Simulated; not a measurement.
# SnGe30 at 2 levels of theory: results, times and hardware

The system is a supercell of composition SnGe30. A run at the r²SCAN level (31 atoms, 1×1×1 shifted k mesh) needed 4.0 s, on one NVIDIA H100 GPU and 2 threads of an AMD EPYC 7R13 (Zen 3). Every run below took under ten seconds.

Cell: 31 atoms, edges of 9.824 Å, angles of 109.5°, 23.55 Å³ per atom. Single points with forces, computed with an electronic-structure code. Settings: no spin polarisation. Hardware for each run: one NVIDIA H100 GPU and 2 threads of an AMD EPYC 7R13 (Zen 3).

| Method | Basis | k mesh | Gap (eV) | Largest force (eV/Å) | Wall time |
| --- | --- | --- | --- | --- | --- |
| PBE | PAW (an earlier set), 420 eV | 2×2×2 shifted | none | 0.147 | 5.0 s |
| r²SCAN | PAW (an earlier set), 500 eV | 1×1×1 shifted | none | 0.207 | 4.0 s |

No ratio is drawn from the two times, since the runs differ in settings.

Times are wall-clock times, each measured once on a shared host, where other jobs can slow it. Other jobs may have used the GPU too. The times of the program are those of a development build of December 2026. The 1×1×1 mesh is coarse, and a denser one would cost more. The results hold for the settings shown, and need not be converged.
